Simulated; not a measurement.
# BeZn3Se4 at 3 levels of theory: results, times and hardware

The system is a crystal of composition BeZn3Se4. A run at the r²SCAN level (8 atoms, 8×4×6 k mesh) finished in 71 s, on 4 threads of an Arm Neoverse V2, building on an earlier run. Every run below took under five minutes.

Cell: 8 atoms, space group Pmm2, edges of 3.945, 7.905 and 5.609 Å, angles of 90°, 21.86 Å³ per atom. Single points, computed with an electronic-structure code. Settings: no spin polarisation. Hardware for each run: 4 threads of an Arm Neoverse V2.
- PBE (plane waves to 420 eV with PAW; 4×2×4 mesh; also forces and stress): 4.0 s; gap 1.65 eV, pressure 0.1 GPa, largest force 0.022 eV/Å
- PBEsol (plane waves to 420 eV with PAW; 8×4×6 mesh; also forces, stress, bands on a path, DOS, Bader charges, populations and fields on a grid): 2.0 min; gap 1.53 eV, pressure −2.9 GPa, largest force 0.136 eV/Å
- r²SCAN (plane waves to 500 eV with PAW; 8×4×6 mesh; started from an earlier run; also bands on a path): 71 s; gap 2.22 eV

No ratio to PBE is drawn for r²SCAN, since the runs differ in settings.

The r²SCAN run was launched with `dft run input.yaml --threads 4 --pin off --max-ram 8192MiB --backend cpu --events-out ev --progress --plain --runs-dir out`.

Each time is the wall time of a single run on a shared host, where other jobs can slow it. The times of the program are those of a development build of December 2026. Gaps are read on the k mesh, which can miss the band edges. The results hold for the settings shown, and need not be converged.
